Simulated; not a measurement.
# How long does r²SCAN take for HfCd?

The system is a crystal of composition HfCd. A relaxation of cell and atoms at the r²SCAN level (2 atoms, 16×16×16 k mesh) finished in 68 s, on 1 thread of a virtual AMD Turin (Zen 5). Every run below took under five minutes.

Starting cell: 2 atoms, space group Pm-3m, edges of 3.507 Å, angles of 90°, 21.58 Å³ per atom. Relaxations of cell and atoms, computed with an electronic-structure code. Settings: a 16×16×16 k mesh; no spin polarisation.
- PBE (plane waves to 420 eV with PAW): 54 s on 1 thread of an Arm Neoverse V1; relaxed volume 21.22 Å³/atom, no gap
- r²SCAN (plane waves to 500 eV with PAW): 68 s on 1 thread of a virtual AMD Turin (Zen 5); relaxed volume 20.79 Å³/atom, no gap

No ratio is drawn from the two times, since the runs differ in hardware and settings.

The r²SCAN run was launched with `dft run input.yaml --threads 1 --pin off --max-ram 3072MiB --backend cpu --events-out ev --progress --plain --runs-dir out`.

Times are wall-clock times, each measured once on a shared host, where other jobs can slow it. The times of the program are those of a development build of December 2026. The results hold for the settings shown, and need not be converged.
